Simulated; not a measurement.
# What HF and r²SCAN cost for C3H3FSe

C3H3FSe (SMILES CC#C[Se]F) has 8 atoms, and is taken here as neutral and with spin multiplicity 1. A run at the r²SCAN-D4/def2-SVP level (103 basis functions) needed 3.3 s, on 2 threads of an Intel Xeon at 2.5 GHz (Skylake/Cascade Lake). Every run below took under ten seconds.

Neighbour distances: Se–F 1.85 Å, C–Se 1.81 Å, C–C 1.21 to 1.44 Å, C–H 1.09 Å. Single points, computed with an electronic-structure code. Each one ran with 2 threads of an Intel Xeon at 2.5 GHz (Skylake/Cascade Lake).

| Method | Basis | Energy (hartree) | Wall time | Notes |
| --- | --- | --- | --- | --- |
| r²SCAN-D4 | def2-SVP (103 functions) | −2616.84445 | 3.3 s | no search from other starts |
| HF | STO-3G (41 functions) | −2585.43471 | 0.75 s |  |

No ratio is drawn from the two times, since the runs differ in settings.

The r²SCAN-D4/def2-SVP run was launched with `dft run input.yaml --threads 2 --pin off --max-ram 4350MiB --events-out events.jsonl --progress --plain --runs-dir runs`.

Each time is the wall time of a single run on a shared host, where other jobs can slow it. The program was a development build of December 2026, and later builds may differ in speed. Unless noted, its times include a search for a lower state from other starts. Results belong to these settings; their convergence is not shown here.
